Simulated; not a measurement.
# How long does MP2 take for CHBFO?

CHBFO (SMILES O=B[CH]F) has 5 atoms, and is taken here as neutral and with spin multiplicity 2. A run at the MP2/def2-TZVPP level (138 basis functions) finished in 9.9 s, on 1 thread of an AMD EPYC (Zen 3).

Neighbour distances: C–F 1.33 Å, B–O 1.21 Å, B–C 1.51 Å, C–H 1.10 Å. Single points, computed with an electronic-structure code. Settings: unrestricted. Each one ran with 1 thread of an AMD EPYC (Zen 3).

| Method | Basis | Energy (hartree) | Correlation energy (hartree) | Dipole (D) | Wall time | Notes |
| --- | --- | --- | --- | --- | --- | --- |
| PBE0 | def2-TZVPD (163 functions) | −238.44990 | – | 3.07 | 16 s | also forces |
| MP2 | def2-TZVPP (138 functions) | −238.23509 | −0.70140 | – | 9.9 s | 4 frozen orbitals |
| CCSD(T) | def2-SVP (61 functions) | −237.83102 | −0.58587 | – | 9.6 s | 4 frozen orbitals |

No ratio to PBE0/def2-TZVPD is drawn for MP2/def2-TZVPP or CCSD(T)/def2-SVP, since the runs differ in settings.

Another geometry was used too. Neighbour distances: C–F 1.33 Å, B–O 1.19 Å, B–C 1.50 Å, C–H 1.08 Å. Single point, run with an electronic-structure code. Settings: def2-SVP (61 functions); unrestricted; no search from other starts. r²SCAN-D4 took 4.8 s on 1 thread of an AMD EPYC (Zen 3). Result: energy −238.30611 hartree.

The MP2/def2-TZVPP run was launched with `dft run input.yaml --threads 1 --pin off --max-ram 2610MiB --events-out events.jsonl --progress --plain --runs-dir runs`.

Times are wall-clock times, each measured once on a shared host, where other jobs can slow it. The times of the program are those of a development build of December 2026. Unless noted, its times include a search for a lower state from other starts. The results hold for the settings shown, and need not be converged.
